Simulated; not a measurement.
# Timings for K7O3: PBE, RPA@PBE and more

K7O3 has 10 atoms, and is taken here with a charge of +1 and with spin multiplicity 1. A run at the RPA@PBE/def2-TZVP level (324 basis functions) finished in 34 s, on 4 threads of an Arm Neoverse V1, building on an earlier run. Every run below took under a minute.

Neighbour distances: K–K 3.95 to 5.05 Å, K–O 2.56 to 3.24 Å, O–O 1.46 to 1.48 Å. Single points, computed with an electronic-structure code. Settings: no search from other starts. Each one ran with 4 threads of an Arm Neoverse V1.

| Method | Basis | Energy (hartree) | Correlation energy (hartree) | HOMO–LUMO gap (eV) | Wall time | Notes |
| --- | --- | --- | --- | --- | --- | --- |
| PBE-D4 | def2-TZVP (324 functions) | −4423.38846 | – | 0.88 | 14 s | started from an earlier run; also forces |
| r²SCAN-D4 | def2-TZVP (324 functions) | −4424.74998 | – | 1.00 | 29 s | started from an earlier run |
| HF | STO-3G (106 functions) | −4373.18349 | – | 5.21 | 1.1 s |  |
| B3LYP-D4 | def2-TZVP (324 functions) | −4425.22493 | – | 1.48 | 26 s | started from an earlier run |
| PBE0-D4 | def2-TZVP (324 functions) | −4423.68800 | – | 1.69 | 30 s | started from an earlier run |
| r²SCANh-D4 | def2-TZVP (324 functions) | −4424.73210 | – | 1.30 | 41 s | started from an earlier run |
| RPA@PBE | def2-TZVP (324 functions) | −4421.44785 | −2.93839 | – | 34 s | 38 frozen orbitals; started from an earlier run |

No ratio to PBE-D4/def2-TZVP is drawn for the higher levels, since the runs differ in settings.

The RPA@PBE/def2-TZVP run was launched with `dft run in.yaml --threads 4 --pin off --events-out ev --progress --plain --max-ram 4787MiB`.

Times are wall-clock times, each measured once on a host shared with other jobs, which makes it rough. The program was a development build of December 2026, and later builds may differ in speed. The results hold for the settings shown, and need not be converged.
